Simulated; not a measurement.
# Timings for CH5AlBCaCl: MP2 and CCSD(T)

CH5AlBCaCl has 10 atoms, and is taken here as neutral and with spin multiplicity 1. A run at the CCSD(T)/def2-SVP level (113 basis functions) needed 14 s, on 2 threads of an Arm Neoverse V1. Every run below took under a minute.

Neighbour distances include: Ca–Cl 2.64 Å, Ca–Al 3.07 Å, Al–Cl 2.40 Å, Ca–B 2.44 Å. Single points, computed with an electronic-structure code. Each one ran with 2 threads of an Arm Neoverse V1.
- MP2 (def2-TZVPP, 252 functions; 17 frozen orbitals): 12 s; energy −1444.50893 hartree, correlation energy −0.79153 hartree
- CCSD(T) (def2-SVP, 113 functions; 17 frozen orbitals): 14 s; energy −1443.97888 hartree, correlation energy −0.65638 hartree

No ratio is drawn from the two times, since the runs differ in settings.

The CCSD(T)/def2-SVP run was launched with `dft run input.yaml --threads 2 --pin off --max-ram 4350MiB --events-out events.jsonl --progress --plain --runs-dir runs`.

Times are wall-clock times, each measured once on a host shared with other jobs, which makes it rough. The times of the program are those of a development build of December 2026. Unless noted, its times include a search for a lower state from other starts. Results belong to these settings; their convergence is not shown here.
